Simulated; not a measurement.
# What PBE and RPA@PBE cost for Cd9O8

Cd9O8 has 17 atoms, and is taken here with a charge of +1 and with spin multiplicity 2. A run at the RPA@PBE/def2-SVP level (391 basis functions) finished in 19 s, on one NVIDIA H100 GPU and 2 threads of an AMD EPYC 7R13 (Zen 3), building on an earlier run. Every run below took under a minute.

Neighbour distances: Cd–Cd 2.73 to 3.46 Å, Cd–O 2.08 to 2.51 Å, O–O 1.30 to 1.43 Å. Single points, computed with an electronic-structure code. Settings: unrestricted; no search from other starts; core potential; started from an earlier run. Each one ran with one NVIDIA H100 GPU and 2 threads of an AMD EPYC 7R13 (Zen 3).
- PBE-D4 (def2-SVP, 391 functions): 16 s; energy −2110.00107 hartree
- r²SCAN-D4 (def2-TZVP, 608 functions; density fitting): 21 s; energy −2111.82414 hartree
- PBE0-D4 (def2-SVP, 391 functions): 20 s; energy −2109.79475 hartree
- MP2 (def2-SVP, 391 functions; 8 frozen orbitals): 18 s; energy −2104.19432 hartree, correlation energy −4.86424 hartree
- RPA@PBE (def2-SVP, 391 functions; 8 frozen orbitals): 19 s; energy −2105.69383 hartree, correlation energy −6.79851 hartree

No ratio to PBE-D4/def2-SVP is drawn for the higher levels, because of different settings or a start from an earlier run. ⟨S²⟩ of the unrestricted determinant reaches 1.44, against 0.75 for a pure spin state.

The RPA@PBE/def2-SVP run was launched with `dft run in.yaml --threads 2 --pin off --events-out ev --progress --plain --max-ram 32768MiB --backend cuda --devices 0, --max-vram 18GiB`.

Times are wall-clock times, each measured once on a shared host, where other jobs can slow it. Other jobs may have used the GPU too. The program was a development build of December 2026, and later builds may differ in speed. The results hold for the settings shown, and need not be converged.
